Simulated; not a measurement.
# InAl31O48 at 2 levels of theory: results, times and hardware

The system is a supercell of composition InAl31O48 with a charge of +1 per cell. A run at the r²SCAN level (80 atoms, 1×1×1 k mesh) finished in 4.0 s, on one NVIDIA H100 GPU and 4 threads of an AMD EPYC 7R13 (Zen 3).

Cell: 80 atoms, edges of 10.361 Å, angles of 55.3°, 8.76 Å³ per atom. Single points with forces, run with an electronic-structure code. Settings: a 1×1×1 k mesh; spin-polarised; total moment held. Each one ran with one NVIDIA H100 GPU and 4 threads of an AMD EPYC 7R13 (Zen 3).

| Method | Basis | Gap (eV) | Largest force (eV/Å) | Net moment (μB) | Wall time | Notes |
| --- | --- | --- | --- | --- | --- | --- |
| PBE | PAW (an earlier set), 420 eV | none | 0.020 | 1.00 | 2.4 s | started from an earlier run |
| r²SCAN | PAW (an earlier set), 500 eV | none | 0.129 | 1.00 | 4.0 s |  |

No cost ratio is given, since the runs differ in settings.

Times are wall-clock times, each measured once on a host shared with other jobs, which makes it rough. Other jobs may have used the GPU too. The program was a development build of December 2026, and later builds may differ in speed. With spin, its times can include a search for a lower state. The 1×1×1 mesh is coarse, and a denser one would cost more. Results belong to these settings; their convergence is not shown here.
